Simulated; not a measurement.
MoH2O2Cl3F at 10 levels of theory: results, times and hardware

MoH2O2Cl3F (SMILES [OH][Mo]([OH])([F])([Cl])([Cl])[Cl]) has 9 atoms, and is taken here as neutral and with spin multiplicity 1. A run at the CCSD(T)/def2-TZVPP level (303 basis functions) took 21 s, on one NVIDIA H100 GPU and 2 threads of an AMD EPYC 7R13 (Zen 3). Every run below took under a minute.

Neighbour distances: Mo–Cl 2.28 to 2.34 Å, Mo–F 1.86 Å, Mo–O 1.82 to 1.85 Å, O–H 0.96 to 0.97 Å. Single points, computed with an electronic-structure code. Settings: core potential. Each run used one NVIDIA H100 GPU and 2 threads of an AMD EPYC 7R13 (Zen 3).

Method     Basis                       Energy (hartree)  Correlation energy (hartree)  HOMO–LUMO gap (eV)  Dipole (D)  Wall time  Notes
PBE-D4     def2-TZVPP (303 functions)  −1699.92463       –                             1.87                2.50        3.2 s      also forces
r²SCAN-D4  def2-TZVPP (303 functions)  −1700.52926       –                             2.08                2.58        6.0 s      also forces
PBE0-D4    def2-TZVPP (303 functions)  −1699.94114       –                             3.64                –           2.4 s
ωB97M-V    def2-TZVPP (303 functions)  −1700.40960       –                             7.69                2.70        10 s       also forces
ωB97X-V    def2-TZVPP (303 functions)  −1700.29926       –                             7.81                –           12 s
B2PLYP     def2-TZVPP (303 functions)  −1700.04069       –                             –                   –           8.5 s      18 frozen orbitals
MP2        def2-QZVPP (522 functions)  −1698.75655       −2.11617                      –                   –           7.5 s      18 frozen orbitals
CCSD(T)    def2-TZVPP (303 functions)  −1698.60284       −2.01997                      –                   –           21 s       18 frozen orbitals

No ratio to PBE-D4/def2-TZVPP is drawn for the higher levels, because of different settings or a GPU on a shared host.

Another geometry was used too. Neighbour distances: Mo–Cl 2.26 to 2.35 Å, Mo–F 1.87 Å, Mo–O 1.84 to 1.85 Å, O–H 0.97 Å. Single points, computed with an electronic-structure code. Settings: def2-TZVPP (303 functions); core potential. Each run used 4 threads of an Arm Neoverse V2.

Method   Energy (hartree)  Correlation energy (hartree)  HOMO–LUMO gap (eV)  Wall time  Notes
BLYP-D4  −1700.65955       –                             1.80                4.2 s
RPA@PBE  −1699.33598       −2.89304                      –                   18 s       18 frozen orbitals

With matching settings and hardware, RPA@PBE took about 4.3 times as long as BLYP-D4.

The CCSD(T)/def2-TZVPP run was launched with:
    dft run in.yaml --threads 2 --pin off --events-out ev --progress --plain --max-ram 22528MiB --backend cuda --devices 0, --max-vram 18GiB

Times are wall-clock times, each measured once on a host shared with other jobs, which makes it rough. Other jobs may have used the GPU too. The times of the program are those of a development build of December 2026. Unless noted, its times include a search for a lower state from other starts. The results hold for the settings shown, and need not be converged.
